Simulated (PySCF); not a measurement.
# CH7GeNNaS: results and run times by method

CH7GeNNaS has 12 atoms, and is taken here with a charge of +1 and with spin multiplicity 1. A run at the PBE0-D3(BJ)/def2-TZVP level (221 basis functions) took 20 s in PySCF, on 1 thread of an Arm Neoverse N1. Every run below took under a minute.

Neighbour distances include: Ge–S 2.32 Å, Ge–C 1.97 Å, Na–S 2.69 Å, C–N 1.43 Å. Single points, run with PySCF 2.14.0 (with in-house routines). Settings: density fitting. Each run used 1 thread of an Arm Neoverse N1.
- BP86-D3(BJ) (def2-TZVP, 221 functions): 41 s; energy −2734.78386 hartree, HOMO–LUMO gap 2.93 eV
- PBE0-D3(BJ) (def2-TZVP, 221 functions): 20 s; energy −2733.84099 hartree, HOMO–LUMO gap 4.30 eV
- TPSSh-D3(BJ) (cc-pVDZ, 126 functions): 23 s; energy −2734.38551 hartree, HOMO–LUMO gap 3.25 eV

At the same numerical settings on the same kind of machine, PBE0-D3(BJ)/def2-TZVP took about 0.50 times as long as BP86-D3(BJ)/def2-TZVP. A ratio under one can come from fewer iterations or a quieter host. No ratio to BP86-D3(BJ)/def2-TZVP is drawn for TPSSh-D3(BJ)/cc-pVDZ, since the runs differ in settings.

Times are wall-clock times, each measured once on a shared host, where other jobs can slow it. The results hold for the settings shown, and need not be converged.
